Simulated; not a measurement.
# The cost of calculations on BSiH2OF

BSiH2OF (SMILES BO[Si]F) has 6 atoms, and is taken here as neutral and with spin multiplicity 1. A run at the CCSD(T)/def2-TZVPP level (163 basis functions) finished in 17 s, on 1 thread of an Intel Xeon 6975P-C (Granite Rapids). Every run below took under a minute.

Neighbour distances: Si–F 1.64 Å, Si–O 1.66 Å, B–O 1.35 Å, B–H 1.21 Å. Single points, computed with an electronic-structure code. Hardware for each run: 1 thread of an Intel Xeon 6975P-C (Granite Rapids).
- PBE0 (def2-TZVPD, 178 functions; also forces): 3.3 s; energy −490.47394 hartree, HOMO–LUMO gap 6.13 eV, dipole 1.06 D
- CCSD(T) (def2-TZVPP, 163 functions; 8 frozen orbitals): 17 s; energy −490.02201 hartree, correlation energy −0.72597 hartree

No ratio is drawn from the two times, since the runs differ in settings.

Another geometry was used too. Neighbour distances: Si–F 1.63 Å, Si–O 1.60 Å, B–O 1.31 Å, B–H 1.18 Å. Single point, run with an electronic-structure code. Settings: def2-SVP (70 functions); no search from other starts. r²SCAN-D4 took 0.70 s on 1 thread of an Intel Xeon 6975P-C (Granite Rapids). Result: energy −490.32514 hartree, HOMO–LUMO gap 4.56 eV.

The CCSD(T)/def2-TZVPP run was launched with `dft run input.yaml --threads 1 --pin off --max-ram 2610MiB --events-out events.jsonl --progress --plain --runs-dir runs`.

Times are wall-clock times, each measured once on a host shared with other jobs, which makes it rough. The times of the program are those of a development build of December 2026. Unless noted, its times include a search for a lower state from other starts. The results hold for the settings shown, and need not be converged.
